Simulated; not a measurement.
What HF and r²SCAN cost for CH4BMgN

CH4BMgN (SMILES B=[N+]1[CH2][MgH-]1) has 8 atoms, and is taken here as neutral and with spin multiplicity 1. A run at the r²SCAN-D4/def2-SVP level (80 basis functions) finished in 2.2 s, on 2 threads of an Intel Xeon at 2.5 GHz (Skylake/Cascade Lake). Every run below took under ten seconds.

Neighbour distances include: Mg–N 2.56 Å, Mg–C 2.12 Å, C–N 1.40 Å, B–N 1.25 Å. Single points, run with an electronic-structure code. Hardware for each run: 2 threads of an Intel Xeon at 2.5 GHz (Skylake/Cascade Lake).

Method     Basis                    Energy (hartree)  HOMO–LUMO gap (eV)  Wall time  Notes
r²SCAN-D4  def2-SVP (80 functions)  −319.88448        3.33                2.2 s      no search from other starts
HF         STO-3G (28 functions)    −314.91247        –                   0.29 s

No cost ratio is given, since the runs differ in settings.

The r²SCAN-D4/def2-SVP run was launched with:
    dft run input.yaml --threads 2 --pin off --max-ram 4350MiB --events-out events.jsonl --progress --plain --runs-dir runs

Times are wall-clock times, each measured once on a shared host, where other jobs can slow it. The times of the program are those of a development build of December 2026. Unless noted, its times include a search for a lower state from other starts. Results belong to these settings; their convergence is not shown here.
